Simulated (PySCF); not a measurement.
# C12H14O2 at 3 levels of theory: results, times and hardware

C12H14O2 (SMILES Cc1ccccc1C=CCCC(=O)O) has 28 atoms, and is taken here as neutral and with spin multiplicity 1. An NMR calculation at the B3LYP/pcSseg-1 level (308 basis functions) needed 5.6 min in PySCF, on 1 thread of an AMD EPYC 9R14 (Zen 4). Every run below took under ten minutes.

Neighbour distances: C–O 1.20 to 1.34 Å, C–C 1.33 to 1.53 Å, O–H 0.97 Å, C–H 1.08 to 1.09 Å. NMR calculations, computed with PySCF 2.14.0 (with in-house routines). Settings: pcSseg-1 (308 functions); density fitting. Each run used 1 thread of an AMD EPYC 9R14 (Zen 4).
- PBE: 7.8 min; mean C shielding 70.2 ppm, mean H shielding 26.91 ppm, HOMO–LUMO gap 4.30 eV
- B3LYP: 5.6 min; mean C shielding 67.5 ppm, mean H shielding 27.13 ppm, HOMO–LUMO gap 5.77 eV
- PBE0 (also fields on a grid): 3.3 min; mean C shielding 73.2 ppm, mean H shielding 26.96 ppm, HOMO–LUMO gap 6.16 eV

No ratio to PBE is drawn for B3LYP or PBE0, because of different settings or possibly different loads on the hosts. A busy host probably lengthened the runs of PBE, B3LYP and PBE0.

Times are wall-clock times, each measured once on a host shared with other jobs, which makes it rough. The results hold for the settings shown, and need not be converged.
